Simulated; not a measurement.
# The cost of calculations on EuMn2P2

The system is a crystal of composition EuMn2P2. A run at the HSE06 level (5 atoms, 6×6×4 k mesh) needed 5.2 min, on one NVIDIA H100 GPU and 2 threads of an AMD EPYC 7R13 (Zen 3).

Cell: 5 atoms, space group P-3m1, edges of 4.143, 4.143 and 7.034 Å, angles of 90°, 90° and 120°, 20.91 Å³ per atom. Single points with forces and stress, computed with an electronic-structure code. Settings: spin-polarised.
- PBE (plane waves to 420 eV with PAW; 6×6×4 mesh; also populations): 43 s on 1 thread of an Arm Neoverse V1; no gap, pressure −6.2 GPa, largest force 1.016 eV/Å, net moment 6.91 μB
- PBEsol (plane waves to 420 eV with PAW; 8×8×4 mesh): 33 s on 2 threads of an Arm Neoverse V1; no gap, pressure −9.8 GPa, largest force 1.096 eV/Å, net moment 6.86 μB
- r²SCAN (plane waves to 500 eV with PAW; 6×6×4 mesh; also populations): 28 s on 2 threads of an Intel Xeon 6975P-C (Granite Rapids); no gap, pressure −1.2 GPa, largest force 0.353 eV/Å, net moment 16.03 μB
- HSE06 (plane waves to 420 eV with PAW; 6×6×4 mesh; also bands on a path): 5.2 min on one NVIDIA H100 GPU and 2 threads of an AMD EPYC 7R13 (Zen 3); no gap, pressure 3.7 GPa, largest force 0.500 eV/Å, net moment 16.87 μB
- PBE0 (plane waves to 420 eV with PAW; 6×6×4 mesh): 1.9 min on one NVIDIA H100 GPU and 2 threads of an AMD EPYC 7R13 (Zen 3); no gap, pressure 3.8 GPa, largest force 0.506 eV/Å, net moment 16.91 μB

No ratio to PBE is drawn for r²SCAN, HSE06 or PBE0, since the runs differ in hardware and settings.

The r²SCAN run was launched with `dft run input.yaml --threads 2 --pin off --max-ram 5120MiB --backend cpu --events-out ev --progress --plain --runs-dir out`.

Each time is the wall time of a single run on a host shared with other jobs, which makes it rough. Other jobs may have used the GPU too. The times of the program are those of a development build of December 2026. With spin, its times can include a search for a lower state. Some runs may not have reached the lowest state. Results belong to these settings; their convergence is not shown here.
